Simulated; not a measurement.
# Timings for ZnBi2O4: PBE and r²SCAN

The system is a crystal of composition ZnBi2O4. A run at the r²SCAN level (7 atoms, 12×12×12 k mesh) needed 92 s, on 1 thread of an Intel Xeon Platinum 8259CL (Cascade Lake).

Cell: 7 atoms, space group I4/mmm, edges of 6.824 Å, angles of 145.6°, 145.6° and 49.5°, 14.46 Å³ per atom. Single points with forces and stress, run with an electronic-structure code. Settings: a 12×12×12 k mesh; no spin polarisation. Each one ran with 1 thread of an Intel Xeon Platinum 8259CL (Cascade Lake).

| Method | Basis | Gap (eV) | Pressure (GPa) | Largest force (eV/Å) | Wall time | Notes |
| --- | --- | --- | --- | --- | --- | --- |
| PBE | PAW, 420 eV | 0.49 | 0.0 | 0.000 | 4.2 min | also bands on a path, DOS, Bader charges and populations |
| r²SCAN | PAW, 500 eV | 0.85 | −4.5 | 0.141 | 92 s |  |

No ratio is drawn from the two times, since the runs differ in settings.

The r²SCAN run was launched with `dft run input.yaml --threads 1 --pin off --max-ram 2560MiB --backend cpu --events-out ev --progress --plain --runs-dir out`.

Each time is the wall time of a single run on a shared host, where other jobs can slow it. The program was a development build of December 2026, and later builds may differ in speed. Gaps are read on the k mesh, which can miss the band edges. Results belong to these settings; their convergence is not shown here.
